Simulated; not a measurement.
# C2H9FSi2: results and run times by method

C2H9FSi2 (SMILES F[SiH2]CC[SiH3]) has 14 atoms, and is taken here as neutral and with spin multiplicity 1. A run at the CCSD(T)/def2-TZVPP level (303 basis functions) needed 2.9 min, on 4 threads of an AMD EPYC 9R45 (Zen 5).

Neighbour distances include: Si–F 1.61 Å, Si–C 1.86 to 1.88 Å, C–C 1.53 Å, Si–H 1.48 to 1.49 Å. Single points, run with an electronic-structure code. Each run used 4 threads of an AMD EPYC 9R45 (Zen 5).

| Method | Basis | Energy (hartree) | Correlation energy (hartree) | HOMO–LUMO gap (eV) | Dipole (D) | Wall time | Notes |
| --- | --- | --- | --- | --- | --- | --- | --- |
| BLYP-D4 | def2-TZVPP (303 functions) | −760.55945 | – | 6.54 | – | 1.1 s |  |
| revPBE-D4 | def2-TZVPP (303 functions) | −760.45360 | – | 6.61 | – | 1.0 s |  |
| B97M-V | def2-TZVPP (303 functions) | −760.42863 | – | 7.10 | – | 3.7 s |  |
| r²SCAN-D4 | def2-TZVPP (303 functions) | −760.46560 | – | 7.25 | 1.67 | 2.0 s | also forces |
| HSE06-D4 | def2-TZVPP (303 functions) | −760.15135 | – | 7.90 | – | 1.7 s |  |
| PBE0-D4 | def2-TZVPP (303 functions) | −760.17499 | – | 8.67 | – | 1.6 s |  |
| r²SCAN0-D4 | def2-TZVPP (303 functions) | −760.44213 | – | 9.13 | – | 2.0 s |  |
| B2PLYP | def2-TZVPP (303 functions) | −760.23523 | – | – | – | 2.6 s | 13 frozen orbitals |
| MP2 | def2-QZVPP (581 functions) | −759.39173 | −0.92068 | – | – | 12 s | 13 frozen orbitals |
| RPA@PBE | def2-TZVPP (303 functions) | −759.84934 | −1.47119 | – | – | 2.5 s | 13 frozen orbitals |
| CCSD(T) | def2-TZVPP (303 functions) | −759.39063 | −0.94661 | – | – | 2.9 min | 13 frozen orbitals |

At the same numerical settings on the same kind of machine, B2PLYP/def2-TZVPP took about 2.5 times as long as BLYP-D4/def2-TZVPP, RPA@PBE/def2-TZVPP about 2.4 times and CCSD(T)/def2-TZVPP about 170 times. No ratio to BLYP-D4/def2-TZVPP is drawn for r²SCAN-D4/def2-TZVPP or MP2/def2-QZVPP, since the runs differ in settings.

The CCSD(T)/def2-TZVPP run was launched with `dft run in.yaml --threads 4 --pin off --events-out ev --progress --plain --max-ram 10444MiB`.

Each time is the wall time of a single run on a host shared with other jobs, which makes it rough. The times of the program are those of a development build of December 2026. Unless noted, its times include a search for a lower state from other starts. Results belong to these settings; their convergence is not shown here.
